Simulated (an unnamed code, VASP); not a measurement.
# Timings for MgB31N32: PBEsol and HSE06

The system is a supercell of composition MgB31N32 with a charge of +1 per cell. A run at the HSE06 level (64 atoms, 1×1×1 shifted k mesh) finished in 8.9 s in the unnamed code, on one NVIDIA GB200 GPU and 8 threads of an Arm Neoverse V2.

Cell: 64 atoms, edges of 7.212 Å, angles of 90°, 5.86 Å³ per atom. Single point with forces, populations and analysis of states, run with the unnamed code. Settings: plane waves to 420 eV with PAW; a 1×1×1 shifted k mesh; spin-polarised; symmetry off. HSE06 took 8.9 s on one NVIDIA GB200 GPU and 8 threads of an Arm Neoverse V2. Result: gap 1.34 eV, largest force 0.307 eV/Å, net moment 2.00 μB.

At one k point in this cell, the results of HSE06 may be off.

The cell is the same as above. Single point with forces, stress, populations and fields on a grid, run with VASP 6.6.1. Settings: plane waves to 520 eV with PAW (B, Mg, N); a 1×1×1 shifted k mesh; spin-polarised; symmetry off. PBEsol result: largest force 0.827 eV/Å, net moment 1.56 μB.

The forces show that the atoms are well away from equilibrium.

The HSE06 run was launched with `dft run in.yaml --threads 8 --pin off --max-ram 118750MiB --runs-dir r --events-out ev --progress --plain --backend cuda --devices 0, --max-vram 170GiB`.

Times are wall-clock times, each measured once on a shared host, where other jobs can slow it. Other jobs may have used the GPU too. The times of the unnamed code are those of a development build of December 2026. With spin, its times can include a search for a lower state. Gaps lie between the cell's highest filled and lowest empty level on the k mesh. The 1×1×1 mesh is coarse, and a denser one would cost more. Results belong to these settings; their convergence is not shown here.
